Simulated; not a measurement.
# How long does CCSD(T) take for CH3FGaI?

CH3FGaI (SMILES [CH3][Ga]([F])[I]) has 7 atoms, and is taken here as neutral and with spin multiplicity 1. A run at the CCSD(T)/def2-TZVPP level (202 basis functions) finished in 89 s, on 4 threads of an AMD EPYC 7B13 (Zen 3). Every run below took under five minutes.

Neighbour distances: Ga–I 2.47 Å, Ga–F 1.75 Å, Ga–C 1.95 Å, C–H 1.09 Å. Single points, computed with an electronic-structure code. Settings: core potential. Each run used 4 threads of an AMD EPYC 7B13 (Zen 3).

| Method | Basis | Energy (hartree) | Correlation energy (hartree) | HOMO–LUMO gap (eV) | Dipole (D) | Wall time | Notes |
| --- | --- | --- | --- | --- | --- | --- | --- |
| LDA | def2-TZVPP (202 functions) | −2358.02889 | – | 4.57 | – | 1.1 s |  |
| BLYP-D4 | def2-TZVPP (202 functions) | −2362.48308 | – | 4.57 | – | 1.5 s |  |
| B97M-V | def2-TZVPP (202 functions) | −2362.06605 | – | 5.09 | – | 5.5 s |  |
| r²SCAN-D4 | def2-TZVPP (202 functions) | −2362.53123 | – | 5.23 | 2.77 | 3.1 s | also forces |
| CAM-B3LYP-D4 | def2-TZVPP (202 functions) | −2362.56966 | – | 8.77 | – | 2.7 s |  |
| HSE06-D4 | def2-TZVPP (202 functions) | −2362.09977 | – | 5.86 | – | 2.8 s |  |
| PBE0-D4 | def2-TZVPP (202 functions) | −2362.10845 | – | – | – | 1.9 s |  |
| PBE-QIDH | def2-TZVPP (202 functions) | −2361.60049 | – | – | – | 3.9 s | 15 frozen orbitals |
| MP2 | def2-QZVPP (375 functions) | −2360.78651 | −1.59930 | – | – | 12 s | 15 frozen orbitals |
| RPA@PBE | def2-TZVPP (202 functions) | −2360.69030 | −1.61598 | – | – | 3.6 s | 15 frozen orbitals |
| CCSD(T) | def2-TZVPP (202 functions) | −2360.29600 | −1.15686 | – | – | 89 s | 15 frozen orbitals |

With matching settings and hardware, PBE-QIDH/def2-TZVPP took about 3.4 times as long as LDA/def2-TZVPP, RPA@PBE/def2-TZVPP about 3.1 times and CCSD(T)/def2-TZVPP about 77 times. No ratio to LDA/def2-TZVPP is drawn for r²SCAN-D4/def2-TZVPP or MP2/def2-QZVPP, since the runs differ in settings.

The CCSD(T)/def2-TZVPP run was launched with `dft run in.yaml --threads 4 --pin off --events-out ev --progress --plain --max-ram 10444MiB`.

Times are wall-clock times, each measured once on a shared host, where other jobs can slow it. The times of the program are those of a development build of December 2026. Unless noted, its times include a search for a lower state from other starts. The results hold for the settings shown, and need not be converged.
